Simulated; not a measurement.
# The cost of calculations on C4H6N2O2

C4H6N2O2 (SMILES C=C(NC=O)C(=N)O) has 14 atoms, and is taken here as neutral and with spin multiplicity 1. A run at the CCSD(T)/def2-SVP level (142 basis functions) needed 1.8 min, on 2 threads of an AMD EPYC (Zen 3). Every run below took under five minutes.

Neighbour distances include: C–O 1.21 to 1.34 Å, C–N 1.27 to 1.40 Å, C–C 1.34 to 1.49 Å, O–H 0.97 Å. Single points, computed with an electronic-structure code. Hardware for each run: 2 threads of an AMD EPYC (Zen 3).
- MP2 (def2-TZVPP, 332 functions; 8 frozen orbitals): 36 s; energy −415.24462 hartree, correlation energy −1.50303 hartree
- CCSD(T) (def2-SVP, 142 functions; 8 frozen orbitals): 1.8 min; energy −414.55737 hartree, correlation energy −1.29943 hartree

No ratio is drawn from the two times, since the runs differ in settings.

Another geometry was used too. Neighbour distances include: C–O 1.20 to 1.36 Å, C–N 1.26 to 1.40 Å, C–C 1.33 to 1.48 Å, O–H 0.97 Å. Single point, computed with an electronic-structure code. Settings: def2-SVP (142 functions); no search from other starts. r²SCAN-D4 took 4.2 s on 2 threads of an AMD EPYC (Zen 3). Result: energy −415.44027 hartree, HOMO–LUMO gap 3.91 eV.

The CCSD(T)/def2-SVP run was launched with `dft run input.yaml --threads 2 --pin off --max-ram 5220MiB --events-out events.jsonl --progress --plain --runs-dir runs`.

Times are wall-clock times, each measured once on a shared host, where other jobs can slow it. The times of the program are those of a development build of December 2026. Unless noted, its times include a search for a lower state from other starts. The results hold for the settings shown, and need not be converged.
